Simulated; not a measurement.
# The cost of calculations on Cd15Si16SbP32

The system is a supercell of composition Cd15Si16SbP32 with a charge of +3 per cell. A run at the HSE06 level (64 atoms, 1×1×1 shifted k mesh) needed 20 s, on one NVIDIA GB200 GPU and 8 threads of an Arm Neoverse V2.

Cell: 64 atoms, edges of 11.289, 11.289 and 10.501 Å, angles of 90°, 20.91 Å³ per atom. Single point with forces, populations and analysis of states, computed with an electronic-structure code. Settings: plane waves to 420 eV with PAW; a 1×1×1 shifted k mesh; no spin polarisation; symmetry off. HSE06 took 20 s on one NVIDIA GB200 GPU and 8 threads of an Arm Neoverse V2. Result: gap 1.30 eV, largest force 0.298 eV/Å.

Starting cell: 64 atoms, edges of 11.289, 11.289 and 10.501 Å, angles of 90°, 20.91 Å³ per atom. Its atoms' positions may differ from those above. Relaxation of the atoms, computed with an electronic-structure code. Further output: populations. Settings: plane waves to 420 eV with PAW; a 1×1×1 shifted k mesh; no spin polarisation; symmetry off. PBEsol took 4.7 s on one NVIDIA GB200 GPU and 8 threads of an Arm Neoverse V2. Result: gap 0.63 eV.

The HSE06 run was launched with `dft run in.yaml --threads 8 --pin off --max-ram 118750MiB --runs-dir r --events-out ev --progress --plain --backend cuda --devices 0, --max-vram 170GiB`.

Each time is the wall time of a single run on a shared host, where other jobs can slow it. Other jobs may have used the GPU too. The program was a development build of December 2026, and later builds may differ in speed. Gaps lie between the cell's highest filled and lowest empty level on the k mesh. Results belong to these settings; their convergence is not shown here.
